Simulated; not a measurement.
# Timings for CdO: PBE and r²SCAN

The system is a crystal of composition CdO. A run at the r²SCAN level (8 atoms, 8×8×8 k mesh) needed 16 s, on 4 threads of an Arm Neoverse V2, building on an earlier run.

Cell: 8 atoms, space group I-43m, edges of 6.025 Å, angles of 109.5°, 21.05 Å³ per atom. Single points, computed with an electronic-structure code. Settings: no spin polarisation. Hardware for each run: 4 threads of an Arm Neoverse V2.

| Method | Basis | k mesh | Gap (eV) | Pressure (GPa) | Largest force (eV/Å) | Wall time | Notes |
| --- | --- | --- | --- | --- | --- | --- | --- |
| PBE | PAW, 420 eV | 4×4×4 | 0.51 | 0.0 | 0.006 | 1.6 s | also forces and stress |
| r²SCAN | PAW, 500 eV | 8×8×8 | 0.81 | – | – | 16 s | started from an earlier run; also analysis of states |

No cost ratio is given, since the runs differ in settings.

The r²SCAN run was launched with `dft run input.yaml --threads 4 --pin off --max-ram 8192MiB --backend cpu --events-out ev --progress --plain --runs-dir out`.

Each time is the wall time of a single run on a host shared with other jobs, which makes it rough. The program was a development build of December 2026, and later builds may differ in speed. Gaps are read on the k mesh, which can miss the band edges. The results hold for the settings shown, and need not be converged.
